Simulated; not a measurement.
# How long does r²SCAN take for Si2NH4ICl?

Si2NH4ICl (SMILES Cl[SiH]N[SiH2]I) has 9 atoms, and is taken here as neutral and with spin multiplicity 2. A run at the r²SCAN-D4/def2-SVP level (114 basis functions) needed 12 s, on 2 threads of an Intel Xeon at 2.5 GHz (Skylake/Cascade Lake). Every run below took under a minute.

Neighbour distances include: Si–I 2.46 Å, Si–Cl 2.04 Å, Si–N 1.72 to 1.74 Å, Si–H 1.45 to 1.46 Å. Single points, run with an electronic-structure code. Settings: unrestricted. Hardware for each run: 2 threads of an Intel Xeon at 2.5 GHz (Skylake/Cascade Lake).

| Method | Basis | Energy (hartree) | Wall time | Notes |
| --- | --- | --- | --- | --- |
| r²SCAN-D4 | def2-SVP (114 functions) | −1393.76836 | 12 s | no search from other starts; core potential |
| HF | STO-3G (63 functions) | −7932.65237 | 4.8 s |  |

No cost ratio is given, since the runs differ in settings.

The r²SCAN-D4/def2-SVP run was launched with `dft run input.yaml --threads 2 --pin off --max-ram 4350MiB --events-out events.jsonl --progress --plain --runs-dir runs`.

Times are wall-clock times, each measured once on a shared host, where other jobs can slow it. The program was a development build of December 2026, and later builds may differ in speed. Unless noted, its times include a search for a lower state from other starts. Results belong to these settings; their convergence is not shown here.
